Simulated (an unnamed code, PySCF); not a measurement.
# How long does MP2 take for C4H4OS?

C4H4OS (SMILES O=C1C=CCS1) has 10 atoms, and is taken here as neutral and with spin multiplicity 1. A run at the MP2/def2-QZVPP level (465 basis functions) needed 55 s in the unnamed code, on 8 threads of an Intel Xeon at 2.5 GHz (Skylake/Cascade Lake).

Neighbour distances: C–S 1.79 to 1.80 Å, C–O 1.20 Å, C–C 1.33 to 1.49 Å, C–H 1.08 to 1.09 Å. Single points, computed with the unnamed code. Hardware for each run: 8 threads of an Intel Xeon at 2.5 GHz (Skylake/Cascade Lake).

| Method | Basis | Energy (hartree) | Correlation energy (hartree) | Wall time | Notes |
| --- | --- | --- | --- | --- | --- |
| LDA | def2-TZVPP | −625.02523 | – | 6.5 s |  |
| PBE-D4 | def2-TZVPP | −627.91190 | – | 8.0 s |  |
| r²SCAN-D4 | def2-TZVPP | −628.19539 | – | 12 s |  |
| B3LYP-D4 | def2-TZVPP | −628.37808 | – | 9.8 s |  |
| PBE0-D4 | def2-SVP (108 functions) | −627.55199 | – | 3.5 s |  |
| ωB97M-V | def2-TZVPP | −628.24051 | – | 17 s |  |
| B2PLYP | def2-TZVPP | −628.03225 | – | 22 s | 10 frozen orbitals |
| MP2 | def2-QZVPP (465 functions) | −627.41138 | −1.10468 | 55 s | 10 frozen orbitals |
| CCSD(T) | def2-TZVPP | −627.39871 | −1.11318 | 2.4 min | 10 frozen orbitals |

No ratio to PBE-D4/def2-TZVPP is drawn for the higher levels, because of different settings or possibly different loads on the hosts.

Another geometry was used too. Neighbour distances: C–S 1.81 Å, C–O 1.20 Å, C–C 1.34 to 1.49 Å, C–H 1.09 to 1.10 Å. NMR calculations, computed with PySCF 2.14.0 (with in-house routines). Settings: density fitting. Each run used 1 thread of an Arm Neoverse V1.

| Method | Basis | Mean C shielding (ppm) | Mean H shielding (ppm) | HOMO–LUMO gap (eV) | Notes |
| --- | --- | --- | --- | --- | --- |
| KT3 | pcSseg-2 (279 functions) | 50.6 | 25.78 | 3.76 |  |
| PBE0 | pcSseg-1 (129 functions) | 45.6 | 25.44 | 5.94 | continuum solvent, water |

No cost ratio is given, since the runs differ in settings.

The MP2/def2-QZVPP run was launched with `dft run input.yaml --threads 8 --pin off --max-ram 22528MiB --backend cpu --events-out ev --progress --plain --runs-dir out`.

Times are wall-clock times, each measured once on a shared host, where other jobs can slow it. The times of the unnamed code are those of a development build of December 2026. Unless noted, its times include a search for a lower state from other starts. The results hold for the settings shown, and need not be converged.
